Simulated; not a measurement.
# How long does r²SCAN take for Ga2S?

The system is a crystal of composition Ga2S. A run at the r²SCAN level (6 atoms, 6×6×8 k mesh) needed 22 s, on 1 thread of an Intel Xeon 6975P-C (Granite Rapids). Every run below took under five minutes.

Cell: 6 atoms, space group Cmme, edges of 5.483, 5.483 and 4.877 Å, angles of 90°, 90° and 102.6°, 23.84 Å³ per atom. Single points with forces and stress, computed with an electronic-structure code. Settings: a 6×6×8 k mesh; no spin polarisation. Hardware for each run: 1 thread of an Intel Xeon 6975P-C (Granite Rapids).
- PBE (plane waves to 420 eV with PAW; also bands on a path, DOS, Bader charges, populations and fields on a grid): 86 s; no gap, pressure 0.0 GPa, largest force 0.001 eV/Å
- r²SCAN (plane waves to 500 eV with PAW): 22 s; no gap, pressure −2.2 GPa, largest force 0.066 eV/Å

No cost ratio is given, since the runs differ in settings.

The r²SCAN run was launched with `dft run input.yaml --threads 1 --pin off --max-ram 2560MiB --backend cpu --events-out ev --progress --plain --runs-dir out`.

Each time is the wall time of a single run on a host shared with other jobs, which makes it rough. The program was a development build of December 2026, and later builds may differ in speed. The results hold for the settings shown, and need not be converged.
